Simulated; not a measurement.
# The cost of calculations on K2P3

The system is a crystal of composition K2P3. A relaxation of cell and atoms at the r²SCAN level (10 atoms, 6×6×6 k mesh) needed 49 s, on 4 threads of an Intel Xeon Platinum 8488C (Sapphire Rapids).

Starting cell: 10 atoms, space group Fmmm, edges of 8.527, 8.326 and 6.353 Å, angles of 69.5°, 66.2° and 44.3°, 28.68 Å³ per atom. Relaxations of cell and atoms, computed with an electronic-structure code. Settings: a 6×6×6 k mesh; no spin polarisation.

| Method | Basis | Relaxed volume (Å³/atom) | Gap (eV) | Wall time | Hardware |
| --- | --- | --- | --- | --- | --- |
| PBE | PAW, 420 eV | 29.64 | 0.69 | 93 s | 1 thread, Intel Xeon 6975P-C (Granite Rapids) |
| r²SCAN | PAW, 500 eV | 28.75 | 0.92 | 49 s | 4 threads, Intel Xeon Platinum 8488C (Sapphire Rapids) |

No cost ratio is given, since the runs differ in hardware and settings.

The r²SCAN run was launched with `dft run input.yaml --threads 4 --pin off --max-ram 8192MiB --backend cpu --events-out ev --progress --plain --runs-dir out`.

Each time is the wall time of a single run on a shared host, where other jobs can slow it. The program was a development build of December 2026, and later builds may differ in speed. Gaps are read on the k mesh, which can miss the band edges. The results hold for the settings shown, and need not be converged.
